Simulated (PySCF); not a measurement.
# The cost of calculations on HfH6S

HfH6S has 8 atoms, and is taken here as neutral and with spin multiplicity 1. A run at the CAM-B3LYP level (80 basis functions) took 5.5 s in PySCF, on 2 threads of an Arm Neoverse N1, building on an earlier run. Every run below took under ten seconds.

Neighbour distances: Hf–S 2.95 Å, Hf–H 1.86 to 1.87 Å, S–H 1.35 Å. Single points with forces, run with PySCF 2.14.0. Settings: Hf def2-SVP with ECP60, H def2-SVP, S def2-SVP (80 functions); density fitting; started from an earlier run. Each one ran with 2 threads of an Arm Neoverse N1.

| Method | Energy (hartree) | HOMO–LUMO gap (eV) | Dipole (D) | Wall time |
| --- | --- | --- | --- | --- |
| BLYP | −449.54802 | 3.78 | 3.60 | 4.8 s |
| r²SCAN | −449.57606 | 4.35 | 3.60 | 6.9 s |
| HF | −448.28900 | 12.40 | 3.58 | 1.5 s |
| CAM-B3LYP | −449.54853 | 8.63 | 3.62 | 5.5 s |

No ratio to BLYP is drawn for r²SCAN or CAM-B3LYP, because of a start from an earlier run.

The CAM-B3LYP run was launched with `OMP_NUM_THREADS=2 python run.py`.

Times are wall-clock times, each measured once on a shared host, where other jobs can slow it. Results belong to these settings; their convergence is not shown here.
